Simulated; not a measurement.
# ScHf31O64: results and run times by method

The system is a supercell of composition ScHf31O64 with a charge of +1 per cell. A run at the r²SCAN level (96 atoms, 1×1×1 k mesh) finished in 6.8 s, on one NVIDIA H100 GPU and 4 threads of an AMD EPYC 7R13 (Zen 3). Every run below took under a minute.

Cell: 96 atoms, edges of 10.589, 11.438 and 10.203 Å, angles of 90°, 90° and 62.4°, 11.41 Å³ per atom. Single points with forces, run with an electronic-structure code. Settings: no spin polarisation. Each one ran with one NVIDIA H100 GPU and 4 threads of an AMD EPYC 7R13 (Zen 3).
- PBE (plane waves to 420 eV with PAW (an earlier set); 2×2×2 shifted mesh; started from an earlier run; also populations and analysis of states): 21 s; no gap, largest force 0.052 eV/Å
- r²SCAN (plane waves to 500 eV with PAW (an earlier set); 1×1×1 mesh): 6.8 s; gap 0.06 eV, largest force 0.138 eV/Å

No ratio is drawn from the two times, since the runs differ in settings.

Times are wall-clock times, each measured once on a host shared with other jobs, which makes it rough. Other jobs may have used the GPU too. The program was a development build of December 2026, and later builds may differ in speed. Gaps lie between the cell's highest filled and lowest empty level on the k mesh. The results hold for the settings shown, and need not be converged.
